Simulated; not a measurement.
The cost of calculations on C4H7F3Se

C4H7F3Se (SMILES C[Se]CC(F)(F)CF) has 15 atoms, and is taken here as neutral and with spin multiplicity 1. A run at the r²SCAN-D4/def2-SVP level (165 basis functions) finished in 3.3 s, on 4 threads of an Arm Neoverse V1. Every run below took under ten seconds.

Neighbour distances: C–Se 1.96 Å, C–F 1.36 to 1.37 Å, C–C 1.52 to 1.53 Å, C–H 1.09 Å. Single points, run with an electronic-structure code. Each one ran with 4 threads of an Arm Neoverse V1.

Method     Basis                     Energy (hartree)  Wall time  Notes
r²SCAN-D4  def2-SVP (165 functions)  −2856.85274       3.3 s      no search from other starts
HF         STO-3G (60 functions)     −2821.37605       0.36 s

No cost ratio is given, since the runs differ in settings.

The r²SCAN-D4/def2-SVP run was launched with:
    dft run input.yaml --threads 4 --pin off --max-ram 7830MiB --events-out events.jsonl --progress --plain --runs-dir runs

Each time is the wall time of a single run on a shared host, where other jobs can slow it. The times of the program are those of a development build of December 2026. Unless noted, its times include a search for a lower state from other starts. The results hold for the settings shown, and need not be converged.
